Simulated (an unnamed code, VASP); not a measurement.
# PbSb2S4: PBEsol and r²SCAN

The system is a crystal of composition PbSb2S4. A relaxation of cell and atoms at the r²SCAN+rVV10 level (7 atoms, 4×4×6 k mesh) finished in 59 s in the unnamed code, on 4 threads of an Arm Neoverse V1.

Starting cell: 7 atoms, space group P4/mmm, edges of 6.756, 6.756 and 3.406 Å, angles of 90°, 22.21 Å³ per atom. Relaxation of cell and atoms, run with the unnamed code. Settings: plane waves to 500 eV with PAW; a 4×4×6 k mesh; no spin polarisation. r²SCAN+rVV10 took 59 s on 4 threads of an Arm Neoverse V1. Result: relaxed volume 22.87 Å³/atom, no gap.

The cell is the same as at the start above. Single point with forces and stress, run with VASP 6.6.1. Settings: plane waves to 500 eV with PAW (Pb_d, S, Sb); a 4×4×6 k mesh; no spin polarisation; PBEsol. Result: no gap, pressure −0.1 GPa.

The r²SCAN+rVV10 run was launched with `dft run input.yaml --threads 4 --pin off --max-ram 4608MiB --backend cpu --events-out ev --progress --plain --runs-dir out`.

Times are wall-clock times, each measured once on a shared host, where other jobs can slow it. The times of the unnamed code are those of a development build of December 2026. The results hold for the settings shown, and need not be converged.
